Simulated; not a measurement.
Timings for C8H8O2: LDA, CCSD(T) and more

C8H8O2 (SMILES CC(=O)Oc1ccccc1) has 18 atoms, and is taken here as neutral and with spin multiplicity 1. A run at the CCSD(T)/def2-TZVPP level (422 basis functions) needed 29 s, on one NVIDIA H100 GPU and 2 threads of an AMD EPYC 7R13 (Zen 3). Every run below took under a minute.

Neighbour distances: C–O 1.20 to 1.38 Å, C–C 1.38 to 1.50 Å, C–H 1.08 to 1.09 Å. Single points, run with an electronic-structure code. Hardware for each run: one NVIDIA H100 GPU and 2 threads of an AMD EPYC 7R13 (Zen 3).

Method     Basis                       Energy (hartree)  Correlation energy (hartree)  HOMO–LUMO gap (eV)  Dipole (D)  Wall time  Notes
LDA        def2-TZVPP (422 functions)  −456.39233        –                             4.71                –           2.5 s
BLYP-D4    def2-TZVPP (422 functions)  −460.19071        –                             4.71                –           2.8 s
B97M-V     def2-TZVPP (422 functions)  −460.28131        –                             5.22                –           3.3 s
r²SCAN-D4  def2-TZVPP (422 functions)  −460.05838        –                             5.14                1.72        4.4 s      also forces
HSE06-D4   def2-TZVPP (422 functions)  −459.76302        –                             5.98                –           4.1 s
LC-ωPBE    def2-TZVPP (422 functions)  −459.98626        –                             11.41               –           2.9 s
PBE0-D4    def2-TZVPP (422 functions)  −459.78822        –                             6.75                –           2.1 s
B2PLYP     def2-TZVPP (422 functions)  −459.93503        –                             –                   –           4.3 s      10 frozen orbitals
MP2        def2-QZVPP (810 functions)  −459.38130        −1.84051                      –                   –           9.0 s      10 frozen orbitals
RPA@PBE    def2-TZVPP (422 functions)  −460.12135        −2.70036                      –                   –           4.2 s      10 frozen orbitals
CCSD(T)    def2-TZVPP (422 functions)  −459.36106        −1.83994                      –                   –           29 s       10 frozen orbitals

No ratio to LDA/def2-TZVPP is drawn for the higher levels, because of different settings or a GPU on a shared host.

The CCSD(T)/def2-TZVPP run was launched with:
    dft run in.yaml --threads 2 --pin off --events-out ev --progress --plain --max-ram 22528MiB --backend cuda --devices 0, --max-vram 18GiB

Each time is the wall time of a single run on a shared host, where other jobs can slow it. Other jobs may have used the GPU too. The program was a development build of December 2026, and later builds may differ in speed. Unless noted, its times include a search for a lower state from other starts. The results hold for the settings shown, and need not be converged.
